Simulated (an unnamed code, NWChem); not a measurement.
# AlH3S: results and run times by method

AlH3S has 5 atoms, and is taken here with a charge of +1 and with spin multiplicity 2. A run at the CCSD(T)/pcseg-2 level (110 basis functions) needed 14 s in the unnamed code, on 1 thread of an Intel Xeon 6975P-C (Granite Rapids).

Neighbour distances: Al–S 2.18 Å, S–H 1.34 Å, Al–H 1.58 Å. Single points, computed with the unnamed code. Settings: unrestricted.
- CCSD(T) (pcseg-2, 110 functions; 10 frozen orbitals): 14 s on 1 thread of an Intel Xeon 6975P-C (Granite Rapids); energy −641.16954 hartree, correlation energy −0.25886 hartree
- CCSDT (pcseg-0, 32 functions; 10 frozen orbitals; also forces): 18 s on 1 thread of an Arm Neoverse V2; energy −640.12809 hartree, correlation energy −0.10400 hartree

No cost ratio is given, since the runs differ in hardware and settings.

The geometry is the same as above. Single points, run with NWChem 7.3.0. Settings: unrestricted.
- r²SCAN (6-311++G(3df,3pd), 148 functions): energy −642.03689 hartree
- PBE0 (def2-TZVP, 92 functions): energy −641.83607 hartree

The CCSD(T)/pcseg-2 run was launched with `dft run run.yaml --threads 1 --pin off --max-ram 3480MiB --events-out events.jsonl --progress --plain --runs-dir runs`.

Each time is the wall time of a single run on a shared host, where other jobs can slow it. The unnamed code was a development build of December 2026, and later builds may differ in speed. Unless noted, its times include a search for a lower state from other starts. Results belong to these settings; their convergence is not shown here.
